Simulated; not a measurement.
# What HF and r²SCAN cost for C6H6SSi

C6H6SSi (SMILES C#CC1=C[SiH2]C(S)=C1) has 14 atoms, and is taken here as neutral and with spin multiplicity 1. A run at the r²SCAN-D4/def2-SVP level (150 basis functions) needed 3.9 s, on 2 threads of an Intel Xeon Platinum 8259CL (Cascade Lake). Every run below took under ten seconds.

Neighbour distances include: C–S 1.75 Å, Si–C 1.88 to 1.90 Å, C–C 1.20 to 1.46 Å, S–H 1.34 Å. Single points, computed with an electronic-structure code. Each run used 2 threads of an Intel Xeon Platinum 8259CL (Cascade Lake).

| Method | Basis | Energy (hartree) | HOMO–LUMO gap (eV) | Wall time | Notes |
| --- | --- | --- | --- | --- | --- |
| r²SCAN-D4 | def2-SVP (150 functions) | −919.24805 | 2.62 | 3.9 s | no search from other starts |
| HF | STO-3G (54 functions) | −906.57146 | – | 0.79 s |  |

No cost ratio is given, since the runs differ in settings.

The r²SCAN-D4/def2-SVP run was launched with `dft run input.yaml --threads 2 --pin off --max-ram 5220MiB --events-out events.jsonl --progress --plain --runs-dir runs`.

Times are wall-clock times, each measured once on a shared host, where other jobs can slow it. The times of the program are those of a development build of December 2026. Unless noted, its times include a search for a lower state from other starts. The results hold for the settings shown, and need not be converged.
